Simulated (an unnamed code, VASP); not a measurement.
# How long does HSE06 take for Al48O73?

The system is a supercell of composition Al48O73 with a charge of +1 per cell. A run at the HSE06 level (121 atoms, 1×1×1 shifted k mesh) finished in 73 s in the unnamed code, on one NVIDIA GB300 GPU and 8 threads of an Arm Neoverse V2.

Cell: 121 atoms, edges of 9.548, 9.548 and 13.014 Å, angles of 90°, 90° and 120°, 8.49 Å³ per atom. Single points with forces, populations and analysis of states, computed with the unnamed code. Settings: a 1×1×1 shifted k mesh; spin-polarised; symmetry off. Each run used one NVIDIA GB300 GPU and 8 threads of an Arm Neoverse V2.

| Method | Basis | Gap (eV) | Largest force (eV/Å) | Net moment (μB) | Wall time |
| --- | --- | --- | --- | --- | --- |
| r²SCAN | PAW, 500 eV | 1.52 | 0.183 | 3.00 | 12 s |
| HSE06 | PAW, 420 eV | 2.44 | 0.505 | 3.00 | 73 s |

No ratio is drawn from the two times, since the runs differ in settings.

Cell: 121 atoms, edges of 9.548, 9.548 and 13.014 Å, angles of 90°, 90° and 120°, 8.49 Å³ per atom. Its atoms' positions may differ from those above. Single points with forces, stress and populations, run with VASP 6.6.1. Settings: plane waves to 520 eV with PAW (Al, O); a 1×1×1 shifted k mesh; spin-polarised; symmetry off; total moment held. Hardware for each run: one NVIDIA H100 GPU and 1 MPI rank on an AMD EPYC 7R13 (Zen 3).

| Method | Largest force (eV/Å) | Net moment (μB) |
| --- | --- | --- |
| PBEsol | 0.024 | 1.00 |
| r²SCAN | 0.242 | 1.00 |

The HSE06 run was launched with `dft run in.yaml --threads 8 --pin off --max-ram 118750MiB --runs-dir r --events-out ev --progress --plain --backend cuda --devices 0,`.

Times are wall-clock times, each measured once on a host shared with other jobs, which makes it rough. Other jobs may have used the GPU too. The unnamed code was a development build of December 2026, and later builds may differ in speed. With spin, its times can include a search for a lower state. Gaps lie between the cell's highest filled and lowest empty level on the k mesh. The 1×1×1 mesh is coarse, and a denser one would cost more. The results hold for the settings shown, and need not be converged.
